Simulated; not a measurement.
# Timings for CH2Si2: HF and r²SCAN

CH2Si2 (SMILES C#[Si][SiH]) has 5 atoms, and is taken here as neutral and with spin multiplicity 3, which need not be its ground state. A run at the r²SCAN-D4/def2-SVP level (60 basis functions) needed 3.9 s, on 1 thread of an Arm Neoverse V1. Every run below took under ten seconds.

Neighbour distances: Si–Si 2.20 Å, Si–C 1.73 Å, Si–H 1.50 Å, C–H 1.09 Å. Single points, computed with an electronic-structure code. Settings: unrestricted. Hardware for each run: 1 thread of an Arm Neoverse V1.
- r²SCAN-D4 (def2-SVP, 60 functions; no search from other starts): 3.9 s; energy −617.78255 hartree
- HF (STO-3G, 25 functions): 0.62 s; energy −609.51024 hartree

No ratio is drawn from the two times, since the runs differ in settings. ⟨S²⟩ of the unrestricted determinant reaches 3.33, against 2.00 for a pure spin state.

The r²SCAN-D4/def2-SVP run was launched with `dft run input.yaml --threads 1 --pin off --max-ram 2610MiB --events-out events.jsonl --progress --plain --runs-dir runs`.

Times are wall-clock times, each measured once on a shared host, where other jobs can slow it. The times of the program are those of a development build of December 2026. Unless noted, its times include a search for a lower state from other starts. The results hold for the settings shown, and need not be converged.
